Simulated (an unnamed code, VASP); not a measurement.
# What PBE and r²SCAN cost for Ca2CuO2Cl2

The system is a crystal of composition Ca2CuO2Cl2. A run at the r²SCAN+U level (7 atoms, 7×7×7 k mesh) finished in 45 min in VASP, with 1 MPI rank on an Intel Xeon Platinum 8488C (Sapphire Rapids).

Starting cell: 14 atoms, space group I4/mmm, edges of 8.085, 8.085 and 16.170 Å, angles of 152°, 152° and 40°, 16.59 Å³ per atom. Relaxation of cell and atoms, run with the unnamed code. Further output: DOS, Bader charges, populations and fields on a grid. Settings: plane waves to 420 eV with PAW; a 6×6×3 k mesh; spin-polarised; started from an earlier run; PBE+U (U = 1.98 eV on Cu). Result: relaxed volume 16.95 Å³/atom, gap 0.20 eV.

Another cell: 7 atoms, space group I4/mmm, edges of 7.907 Å, angles of 151.9°, 151.9° and 40.1°, 15.60 Å³ per atom. Single point with forces and stress, computed with VASP 6.6.1. Settings: plane waves to 660 eV with PAW (Ca_sv, Cl, Cu, O); a 7×7×7 k mesh; no spin polarisation. r²SCAN+U (U = 5.82 eV on Cu) took 45 min with 1 MPI rank on an Intel Xeon Platinum 8488C (Sapphire Rapids). Result: no gap, pressure 1.1 GPa, largest force 0.085 eV/Å.

The time of r²SCAN+U includes a first step with PBE, which took 11 min.

Each step of the r²SCAN+U run was launched with `mpirun -np 1 vasp_std > vasp.out`.

Each time is the wall time of a single run on a host shared with other jobs, which makes it rough. Gaps are read on the k mesh, which can miss the band edges. Results belong to these settings; their convergence is not shown here.
